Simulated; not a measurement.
CH2CuTe: results and run times by method

CH2CuTe has 5 atoms, and is taken here as neutral and with spin multiplicity 2. A run at the CCSD(T)/def2-SVP level (81 basis functions) needed 73 s, on 1 thread of an Intel Xeon 6975P-C (Granite Rapids).

Neighbour distances: Cu–Te 2.58 Å, C–Te 2.14 Å, Cu–C 1.94 Å, C–H 1.10 Å. Single points, computed with an electronic-structure code. Settings: unrestricted; core potential. Hardware for each run: 1 thread of an Intel Xeon 6975P-C (Granite Rapids).

Method   Basis                       Energy (hartree)  Correlation energy (hartree)  Dipole (D)  Wall time  Notes
PBE0     def2-TZVPD (162 functions)  −1947.55791       –                             3.52        22 s       also forces
MP2      def2-TZVPP (173 functions)  −1946.43630       −1.49328                      –           77 s       10 frozen orbitals
CCSD(T)  def2-SVP (81 functions)     −1945.30354       −0.64827                      –           73 s       10 frozen orbitals

No ratio to PBE0/def2-TZVPD is drawn for MP2/def2-TZVPP or CCSD(T)/def2-SVP, since the runs differ in settings.

Another geometry was used too. Neighbour distances: Cu–Te 2.51 Å, C–Te 2.15 Å, Cu–C 1.90 Å, C–H 1.08 Å. Single point, computed with an electronic-structure code. Settings: def2-SVP (81 functions); unrestricted; no search from other starts; core potential. r²SCAN-D4 took 6.0 s on 1 thread of an Intel Xeon 6975P-C (Granite Rapids). Result: energy −1947.60930 hartree.

The CCSD(T)/def2-SVP run was launched with:
    dft run input.yaml --threads 1 --pin off --max-ram 2610MiB --events-out events.jsonl --progress --plain --runs-dir runs

Each time is the wall time of a single run on a shared host, where other jobs can slow it. The program was a development build of December 2026, and later builds may differ in speed. Unless noted, its times include a search for a lower state from other starts. Results belong to these settings; their convergence is not shown here.
